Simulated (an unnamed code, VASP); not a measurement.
# Se at 3 levels of theory: results, times and hardware

The system is a crystal of composition Se. A run at the r²SCAN level (2 atoms, 19×19×10 k mesh) needed 29 s in the unnamed code, on 1 thread of an Arm Neoverse V2.

Cell: 2 atoms, space group P6_3/mmc, edges of 3.683, 3.683 and 3.813 Å, angles of 90°, 90° and 120°, 22.39 Å³ per atom. Single points with forces, stress and bands on a path, run with the unnamed code. Settings: a 19×19×10 k mesh; no spin polarisation. Each run used 1 thread of an Arm Neoverse V2.

| Method | Basis | Gap (eV) | Pressure (GPa) | Wall time | Notes |
| --- | --- | --- | --- | --- | --- |
| LDA | all-electron LAPW | none | −5.0 | 40 s |  |
| PBEsol | all-electron LAPW | none | −3.6 | 42 s |  |
| r²SCAN | PAW (an earlier set), 500 eV | none | −1.0 | 29 s | also fields on a grid and field gradients |

No ratio to LDA is drawn for r²SCAN, since the runs differ in settings.

Starting cell: 4 atoms, space group P6_3/mmc, edges of 3.732, 3.732 and 7.370 Å, angles of 90°, 90° and 120°, 22.22 Å³ per atom. Relaxation of cell and atoms, run with VASP 6.6.1. Settings: plane waves to 600 eV with PAW (Se); a 6×6×4 k mesh; no spin polarisation; r²SCAN. Result: relaxed volume 22.12 Å³/atom, no gap.

The r²SCAN (unnamed code) run was launched with `dft run input.yaml --threads 1 --pin off --max-ram 2048MiB --backend cpu --events-out ev --progress --plain --runs-dir out`.

Each time is the wall time of a single run on a host shared with other jobs, which makes it rough. The unnamed code was a development build of December 2026, and later builds may differ in speed. Results belong to these settings; their convergence is not shown here.
